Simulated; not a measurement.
# The cost of calculations on C5H5Cl

C5H5Cl (SMILES ClC1=CCC=C1) has 11 atoms, and is taken here as neutral and with spin multiplicity 3, which need not be its ground state. A run at the PBE0/def2-SVPD level (167 basis functions) needed 8.4 s, on 2 threads of an Intel Xeon at 2.7 GHz. Every run below took under ten seconds.

Neighbour distances: C–Cl 1.73 Å, C–C 1.35 to 1.51 Å, C–H 1.09 to 1.11 Å. Single point, run with an electronic-structure code. Settings: def2-SVPD (167 functions); unrestricted. PBE0 took 8.4 s on 2 threads of an Intel Xeon at 2.7 GHz. Result: energy −652.93979 hartree.

Another geometry was used too. Neighbour distances: C–Cl 1.71 Å, C–C 1.34 to 1.49 Å, C–H 1.07 to 1.09 Å. Single point, computed with an electronic-structure code. Settings: def2-SVP (113 functions); unrestricted; no search from other starts. r²SCAN-D4 took 4.5 s on 2 threads of an Intel Xeon at 2.7 GHz. Result: energy −653.16210 hartree.

The PBE0/def2-SVPD run was launched with `dft run input.yaml --threads 2 --pin off --max-ram 4350MiB --events-out events.jsonl --progress --plain --runs-dir runs`.

Each time is the wall time of a single run on a host shared with other jobs, which makes it rough. The program was a development build of December 2026, and later builds may differ in speed. Unless noted, its times include a search for a lower state from other starts. The results hold for the settings shown, and need not be converged.
